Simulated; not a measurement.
# C5H8B2O: results and run times by method

C5H8B2O (SMILES BB1C=CC=C1OC) has 16 atoms, and is taken here as neutral and with spin multiplicity 1. A run at the r²SCAN-D4/def2-SVP level (152 basis functions) needed 6.0 s, on 2 threads of an Intel Xeon at 2.5 GHz (Skylake/Cascade Lake).

Neighbour distances include: C–O 1.35 to 1.41 Å, C–C 1.34 to 1.47 Å, B–C 1.57 to 1.62 Å, B–B 1.61 Å. Single points, run with an electronic-structure code. Hardware for each run: 2 threads of an Intel Xeon at 2.5 GHz (Skylake/Cascade Lake).

| Method | Basis | Energy (hartree) | HOMO–LUMO gap (eV) | Wall time | Notes |
| --- | --- | --- | --- | --- | --- |
| r²SCAN-D4 | def2-SVP (152 functions) | −319.72997 | 1.72 | 6.0 s | no search from other starts |
| HF | STO-3G (48 functions) | −314.17629 | – | 0.89 s |  |

No cost ratio is given, since the runs differ in settings.

The r²SCAN-D4/def2-SVP run was launched with `dft run input.yaml --threads 2 --pin off --max-ram 5220MiB --events-out events.jsonl --progress --plain --runs-dir runs`.

Each time is the wall time of a single run on a host shared with other jobs, which makes it rough. The program was a development build of December 2026, and later builds may differ in speed. Unless noted, its times include a search for a lower state from other starts. Results belong to these settings; their convergence is not shown here.
